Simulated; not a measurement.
# Timings for C3H7BCa: HF and r²SCAN

C3H7BCa has 12 atoms, and is taken here as neutral and with spin multiplicity 1. A run at the r²SCAN-D4/def2-SVP level (115 basis functions) needed 2.7 s, on 2 threads of an Arm Neoverse V1.

Neighbour distances include: Ca–C 2.35 Å, Ca–B 2.35 Å, C–C 1.32 Å, B–C 1.34 Å. No bond of normal length joins CH3BCa and C2H4, which come within 3.36 Å. Single points, run with an electronic-structure code. Hardware for each run: 2 threads of an Arm Neoverse V1.

| Method | Basis | Energy (hartree) | Wall time | Notes |
| --- | --- | --- | --- | --- |
| r²SCAN-D4 | def2-SVP (115 functions) | −820.50388 | 2.7 s | no search from other starts |
| HF | STO-3G (40 functions) | −810.37919 | 0.20 s |  |

No cost ratio is given, since the runs differ in settings.

The r²SCAN-D4/def2-SVP run was launched with `dft run input.yaml --threads 2 --pin off --max-ram 4350MiB --events-out events.jsonl --progress --plain --runs-dir runs`.

Times are wall-clock times, each measured once on a shared host, where other jobs can slow it. The times of the program are those of a development build of December 2026. Unless noted, its times include a search for a lower state from other starts. Results belong to these settings; their convergence is not shown here.
